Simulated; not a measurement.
# The cost of calculations on CH7N2OY

CH7N2OY has 12 atoms, and is taken here as neutral and with spin multiplicity 1. A run at the CCSD(T)/def2-SVP level (122 basis functions) finished in 29 s, on 2 threads of an Intel Xeon Platinum 8375C (Ice Lake). Every run below took under a minute.

Neighbour distances include: Y–O 2.23 Å, Y–C 3.23 Å, C–O 1.26 Å, C–N 1.33 to 1.34 Å. Single points, computed with an electronic-structure code. Settings: core potential. Each run used 2 threads of an Intel Xeon Platinum 8375C (Ice Lake).

| Method | Basis | Energy (hartree) | Correlation energy (hartree) | Wall time | Notes |
| --- | --- | --- | --- | --- | --- |
| MP2 | def2-TZVPP (278 functions) | −264.81237 | −1.08416 | 11 s | 4 frozen orbitals |
| CCSD(T) | def2-SVP (122 functions) | −264.35870 | −0.90667 | 29 s | 4 frozen orbitals |

No ratio is drawn from the two times, since the runs differ in settings.

The CCSD(T)/def2-SVP run was launched with `dft run input.yaml --threads 2 --pin off --max-ram 5220MiB --events-out events.jsonl --progress --plain --runs-dir runs`.

Times are wall-clock times, each measured once on a shared host, where other jobs can slow it. The program was a development build of December 2026, and later builds may differ in speed. Unless noted, its times include a search for a lower state from other starts. The results hold for the settings shown, and need not be converged.
